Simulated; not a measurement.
# Timings for C5H4N2O2: r²SCAN, CCSD(T) and more

C5H4N2O2 (SMILES COc1nc(C#N)co1) has 13 atoms, and is taken here as neutral and with spin multiplicity 1. A run at the CCSD(T)/def2-SVP level (146 basis functions) took 3.5 min, on 2 threads of an AMD EPYC (Zen 3). Every run below took under five minutes.

Neighbour distances: C–O 1.31 to 1.42 Å, C–N 1.16 to 1.39 Å, C–C 1.36 to 1.42 Å, C–H 1.09 to 1.10 Å. Single points, computed with an electronic-structure code. Each one ran with 2 threads of an AMD EPYC (Zen 3).
- MP2 (def2-TZVPP, 335 functions; 9 frozen orbitals): 75 s; energy −452.04975 hartree, correlation energy −1.61873 hartree
- CCSD(T) (def2-SVP, 146 functions; 9 frozen orbitals): 3.5 min; energy −451.30486 hartree, correlation energy −1.39871 hartree

No ratio is drawn from the two times, since the runs differ in settings.

Another geometry was used too. Neighbour distances: C–O 1.32 to 1.42 Å, C–N 1.14 to 1.38 Å, C–C 1.36 to 1.41 Å, C–H 1.07 to 1.09 Å. Single point, computed with an electronic-structure code. Settings: def2-SVP (146 functions); no search from other starts. r²SCAN-D4 took 12 s on 2 threads of an AMD EPYC (Zen 3). Result: energy −452.26353 hartree, HOMO–LUMO gap 4.45 eV.

The CCSD(T)/def2-SVP run was launched with `dft run input.yaml --threads 2 --pin off --max-ram 5220MiB --events-out events.jsonl --progress --plain --runs-dir runs`.

Each time is the wall time of a single run on a host shared with other jobs, which makes it rough. The times of the program are those of a development build of December 2026. Unless noted, its times include a search for a lower state from other starts. Results belong to these settings; their convergence is not shown here.
